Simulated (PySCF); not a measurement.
# What revPBE and PBE0 cost for C9H14F6

C9H14F6 (SMILES CCC(CC(CC)C(F)(F)F)C(F)(F)F) has 29 atoms, and is taken here as neutral and with spin multiplicity 1. An NMR calculation at the PBE0/6-31G* level (238 basis functions) needed 80 s in PySCF, on 1 thread of an Arm Neoverse V2.

Neighbour distances: C–F 1.34 to 1.35 Å, C–C 1.52 to 1.54 Å, C–H 1.09 to 1.10 Å. NMR calculation, run with PySCF 2.14.0 (with in-house routines). Settings: 6-31G* (238 functions); density fitting. PBE0 took 80 s on 1 thread of an Arm Neoverse V2. Result: mean C shielding 148.8 ppm, mean H shielding 30.78 ppm, HOMO–LUMO gap 11.22 eV.

Another geometry was used too. Neighbour distances: C–F 1.34 Å, C–C 1.52 to 1.54 Å, C–H 1.09 to 1.10 Å. NMR calculation, run with PySCF 2.14.0 (with in-house routines). Settings: 6-31G* (238 functions); density fitting. revPBE took 93 s on 1 thread of an Arm Neoverse V2. Result: mean C shielding 139.7 ppm, mean H shielding 30.88 ppm, HOMO–LUMO gap 9.06 eV.

Times are wall-clock times, each measured once on a host shared with other jobs, which makes it rough. The results hold for the settings shown, and need not be converged.
